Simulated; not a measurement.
# What PBE and r²SCAN cost for Gd2RuZn

The system is a crystal of composition Gd2RuZn. A relaxation of cell and atoms at the r²SCAN level (4 atoms, 12×12×12 k mesh) finished in 6.1 min, on 1 thread of an Arm Neoverse V2. Every run below took under ten minutes.

Starting cell: 4 atoms, space group Fm-3m, edges of 4.950 Å, angles of 60°, 21.44 Å³ per atom. Relaxations of cell and atoms, run with an electronic-structure code. Further output: populations. Settings: a 12×12×12 k mesh; spin-polarised. Hardware for each run: 1 thread of an Arm Neoverse V2.
- PBE (plane waves to 420 eV with PAW): 3.5 min; relaxed volume 21.60 Å³/atom, no gap, net moment 14.08 μB
- r²SCAN (plane waves to 500 eV with PAW): 6.1 min; relaxed volume 21.39 Å³/atom, no gap, net moment 14.37 μB

No ratio is drawn from the two times, since the runs differ in settings.

The r²SCAN run was launched with `dft run input.yaml --threads 1 --pin off --max-ram 2560MiB --backend cpu --events-out ev --progress --plain --runs-dir out`.

Times are wall-clock times, each measured once on a shared host, where other jobs can slow it. The times of the program are those of a development build of December 2026. With spin, its times can include a search for a lower state. Some runs may not have reached the lowest state. Results belong to these settings; their convergence is not shown here.
